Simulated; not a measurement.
# What PBE and HSE06 cost for LiBeP

The system is a crystal of composition LiBeP. A run at the HSE06 level (6 atoms, 4×4×4 k mesh) needed 46 s, on one NVIDIA H100 GPU and 2 threads of an AMD EPYC 7R13 (Zen 3). Every run below took under a minute.

Cell: 6 atoms, space group P4/nmm, edges of 3.610, 3.610 and 6.000 Å, angles of 90°, 13.03 Å³ per atom. Single points with forces, stress and bands on a path, run with an electronic-structure code. Settings: no spin polarisation.

| Method | Basis | k mesh | Gap (eV) | Pressure (GPa) | Largest force (eV/Å) | Wall time | Hardware | Notes |
| --- | --- | --- | --- | --- | --- | --- | --- | --- |
| PBE | PAW, 420 eV | 8×8×4 | 1.14 | 0.0 | 0.086 | 3.6 s | 2 threads, AMD EPYC 7R13 (Zen 3) | also fields on a grid |
| r²SCAN | PAW, 500 eV | 8×8×4 | 1.52 | 0.0 | 0.007 | 5.6 s | 2 threads, AMD EPYC 7R13 (Zen 3) |  |
| HSE06 | PAW, 420 eV | 4×4×4 | 1.79 | −0.7 | 0.077 | 46 s | 1 × NVIDIA H100 + 2 threads, AMD EPYC 7R13 (Zen 3) |  |
| PBE0 | PAW, 420 eV | 4×4×4 | 2.48 | −0.7 | 0.072 | 38 s | 1 × NVIDIA H100 + 2 threads, AMD EPYC 7R13 (Zen 3) |  |
| r²SCANh | PAW, 500 eV | 4×4×4 | 1.99 | −0.1 | 0.085 | 23 s | 1 × NVIDIA H100 + 2 threads, AMD EPYC 7R13 (Zen 3) | also fields on a grid |

No ratio to PBE is drawn for the higher levels, since the runs differ in hardware or settings. A busy host probably lengthened the runs of HSE06 and PBE0.

Starting cell: 6 atoms, space group P4/nmm, edges of 3.608, 3.608 and 5.995 Å, angles of 90°, 13.01 Å³ per atom. Relaxations of cell and atoms, run with an electronic-structure code. Settings: a 6×6×4 k mesh; no spin polarisation. Hardware for each run: 2 threads of an AMD EPYC 7R13 (Zen 3).

| Method | Basis | Relaxed volume (Å³/atom) | Gap (eV) | Wall time | Notes |
| --- | --- | --- | --- | --- | --- |
| LDA | PAW, 420 eV | 12.32 | 1.02 | 6.1 s |  |
| r²SCAN | PAW, 500 eV | 13.03 | 1.52 | 13 s | also fields on a grid |

No ratio is drawn from the two times, since the runs differ in settings.

The r²SCAN (relaxation) run was launched with `dft run input.yaml --threads 2 --pin off --max-ram 29491MiB --backend cpu --events-out ev --progress --plain --runs-dir out`.

Times are wall-clock times, each measured once on a host shared with other jobs, which makes it rough. Other jobs may have used the GPU too. The program was a development build of December 2026, and later builds may differ in speed. Gaps are read on the k mesh, which can miss the band edges. The results hold for the settings shown, and need not be converged.
